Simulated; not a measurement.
Timings for C13H14Hf: PBE, MP2 and more

C13H14Hf has 28 atoms, and is taken here as neutral and with spin multiplicity 3, which need not be its ground state. A run at the MP2/def2-SVP level (284 basis functions) needed 37 s, on 4 threads of an Arm Neoverse V1, building on an earlier run. Every run below took under a minute.

Neighbour distances: Hf–C 2.42 to 2.53 Å, C–C 1.40 to 1.50 Å, C–H 1.10 to 1.11 Å. Single points, computed with an electronic-structure code. Settings: def2-SVP (284 functions); unrestricted; no search from other starts; core potential; started from an earlier run. Each one ran with 4 threads of an Arm Neoverse V1.

Method     Energy (hartree)  Correlation energy (hartree)  Wall time  Notes
PBE-D4     −550.84237        –                             16 s
r²SCAN-D4  −551.18226        –                             36 s
PBE0-D4    −550.87047        –                             50 s
MP2        −549.48539        −1.99559                      37 s       13 frozen orbitals

No ratio to PBE-D4 is drawn for r²SCAN-D4, PBE0-D4 or MP2, because of a start from an earlier run. ⟨S²⟩ of the unrestricted determinant reaches 2.17, against 2.00 for a pure spin state.

The MP2 run was launched with:
    dft run in.yaml --threads 4 --pin off --events-out ev --progress --plain --max-ram 6963MiB

Each time is the wall time of a single run on a host shared with other jobs, which makes it rough. The times of the program are those of a development build of December 2026. The results hold for the settings shown, and need not be converged.
